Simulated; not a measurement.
What r²SCAN and CCSD(T) cost for NO3

NO3 (SMILES O=NO[O-]) has 4 atoms, and is taken here with a charge of −1 and with spin multiplicity 1. A run at the CCSD(T)/def2-TZVPPD level (157 basis functions) finished in 13 s, on 2 threads of an Arm Neoverse V2. Every run below took under a minute.

Neighbour distances: O–O 1.38 Å, N–O 1.21 to 1.35 Å. Single points, run with an electronic-structure code. Each one ran with 2 threads of an Arm Neoverse V2.

Method   Basis                        Energy (hartree)  Correlation energy (hartree)  HOMO–LUMO gap (eV)  Wall time  Notes
PBE0     def2-TZVPD (157 functions)   −280.10678        –                             4.80                1.7 s      also forces
CCSD(T)  def2-TZVPPD (157 functions)  −279.92302        −0.98157                      –                   13 s       4 frozen orbitals

No cost ratio is given, since the runs differ in settings.

Another geometry was used too. Neighbour distances: O–O 1.34 Å, N–O 1.25 to 1.33 Å. Single point, computed with an electronic-structure code. Settings: def2-SVPD (89 functions); no search from other starts. r²SCAN-D4 took 1.1 s on 2 threads of an Arm Neoverse V2. Result: energy −279.94651 hartree.

The CCSD(T)/def2-TZVPPD run was launched with:
    dft run input.yaml --threads 2 --pin off --max-ram 4350MiB --events-out events.jsonl --progress --plain --runs-dir runs

Times are wall-clock times, each measured once on a host shared with other jobs, which makes it rough. The times of the program are those of a development build of December 2026. Unless noted, its times include a search for a lower state from other starts. The results hold for the settings shown, and need not be converged.
